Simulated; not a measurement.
# Timings for GdAlGe: PBE, r²SCAN and more

The system is a crystal of composition GdAlGe. A relaxation of cell and atoms at the r²SCAN level (6 atoms, 8×8×6 k mesh) needed 1.8 min, on 8 threads of an Arm Neoverse V2.

Starting cell: 6 atoms, space group Cmcm, edges of 5.680, 5.680 and 5.809 Å, angles of 90°, 90° and 138.1°, 20.87 Å³ per atom. Relaxations of cell and atoms, run with an electronic-structure code. Further output: populations. Settings: an 8×8×6 k mesh; spin-polarised. Each one ran with 8 threads of an Arm Neoverse V2.

| Method | Basis | Relaxed volume (Å³/atom) | Gap (eV) | Net moment (μB) | Wall time | Notes |
| --- | --- | --- | --- | --- | --- | --- |
| PBE | PAW, 420 eV | 20.97 | none | 14.00 | 44 s | also fields on a grid |
| PBEsol | PAW, 420 eV | 20.17 | none | 14.00 | 53 s | also fields on a grid |
| r²SCAN | PAW, 500 eV | 20.67 | none | 14.14 | 1.8 min |  |

No ratio to PBE is drawn for r²SCAN, since the runs differ in settings.

The r²SCAN run was launched with `dft run input.yaml --threads 8 --pin off --max-ram 14336MiB --backend cpu --events-out ev --progress --plain --runs-dir out`.

Times are wall-clock times, each measured once on a host shared with other jobs, which makes it rough. The times of the program are those of a development build of December 2026. Some runs may not have reached the lowest state. The results hold for the settings shown, and need not be converged.
